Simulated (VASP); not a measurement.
# Ba5B3O9Cl at 2 levels of theory: results, times and hardware

The system is a periodic cell of composition Ba5B3O9Cl. A run at the r²SCAN level (36 atoms, 3×3×3 k mesh) took 4.3 min in VASP, on one NVIDIA H100 GPU and 4 MPI ranks on an AMD EPYC 7R13 (Zen 3). Every run below took under five minutes.

Cell: 36 atoms, space group C222_1, edges of 9.242, 9.242 and 7.991 Å, angles of 90°, 90° and 110°, 17.82 Å³ per atom. Single points with forces, stress and field gradients, computed with VASP 6.6.1. Settings: a 3×3×3 k mesh; no spin polarisation. Each run used one NVIDIA H100 GPU and 4 MPI ranks on an AMD EPYC 7R13 (Zen 3).

| Method | Basis | Gap (eV) | Pressure (GPa) | Largest force (eV/Å) | Wall time |
| --- | --- | --- | --- | --- | --- |
| PBE | PAW (B, Ba_sv, Cl, O), 520 eV | 3.74 | −0.1 | 0.103 | 4.0 min |
| r²SCAN | PAW (B, Ba_sv, Cl, O), 580 eV | 4.16 | −2.1 | 0.398 | 4.3 min |

No cost ratio is given, since the runs differ in settings. The time of r²SCAN includes a first step with PBE, which took 2.0 min. A busy host probably lengthened the runs of PBE and r²SCAN.

Each step of the r²SCAN run was launched with `mpirun -np 4 vasp_std > vasp.out`.

Each time is the wall time of a single run on a shared host, where other jobs can slow it. Other jobs may have used the GPU too. Gaps are read on the k mesh, which can miss the band edges. Results belong to these settings; their convergence is not shown here.
